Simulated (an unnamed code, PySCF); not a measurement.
# C4H5NOS: results and run times by method

C4H5NOS (SMILES COc1cnsc1) has 12 atoms, and is taken here as neutral and with spin multiplicity 1. A run at the CCSD(T)/def2-SVP level (127 basis functions) took 23 s in the unnamed code, on 2 threads of an Intel Xeon at 2.7 GHz.

Neighbour distances include: N–S 1.63 Å, C–S 1.72 Å, C–O 1.35 to 1.41 Å, C–N 1.30 Å. NMR calculations, computed with PySCF 2.14.0 (with in-house routines). Settings: density fitting. Each one ran with 1 thread of an Arm Neoverse V2.

| Method | Basis | Mean C shielding (ppm) | Mean H shielding (ppm) | HOMO–LUMO gap (eV) | Notes |
| --- | --- | --- | --- | --- | --- |
| PW91 | pcSseg-1 (151 functions) | 57.4 | 26.13 | 4.02 | continuum solvent, cyclohexane |
| B3LYP | def2-SVP (127 functions) | 74.6 | 26.67 | 5.67 | also field gradients |
| BHandHLYP | IGLO-II (197 functions) | 62.7 | 26.89 | 7.97 |  |
| PBE0 | pcSseg-1 (151 functions) | 61.6 | 26.24 | 6.03 | also field gradients and fields on a grid |

No ratio to PW91/pcSseg-1 is drawn for B3LYP/def2-SVP, BHandHLYP/IGLO-II or PBE0/pcSseg-1, since the runs differ in settings.

Another geometry was used too. Neighbour distances include: N–S 1.67 Å, C–S 1.73 Å, C–O 1.35 to 1.41 Å, C–N 1.31 Å. Single points, computed with the unnamed code. Each run used 2 threads of an Intel Xeon at 2.7 GHz.

| Method | Basis | Energy (hartree) | Correlation energy (hartree) | Wall time | Notes |
| --- | --- | --- | --- | --- | --- |
| MP2 | def2-TZVPP (298 functions) | −682.55519 | −1.25449 | 13 s | 11 frozen orbitals |
| CCSD(T) | def2-SVP (127 functions) | −681.91859 | −1.09145 | 23 s | 11 frozen orbitals |

No cost ratio is given, since the runs differ in settings.

Another geometry was used too. Neighbour distances include: N–S 1.63 Å, C–S 1.71 Å, C–O 1.36 to 1.41 Å, C–N 1.31 Å. Single point, computed with the unnamed code. Settings: def2-SVP (127 functions); no search from other starts. r²SCAN-D4 took 3.0 s on 2 threads of an Intel Xeon at 2.7 GHz. Result: energy −683.04130 hartree.

The CCSD(T)/def2-SVP run was launched with `dft run input.yaml --threads 2 --pin off --max-ram 4350MiB --events-out events.jsonl --progress --plain --runs-dir runs`.

Times are wall-clock times, each measured once on a shared host, where other jobs can slow it. The times of the unnamed code are those of a development build of December 2026. Unless noted, its times include a search for a lower state from other starts. Results belong to these settings; their convergence is not shown here.
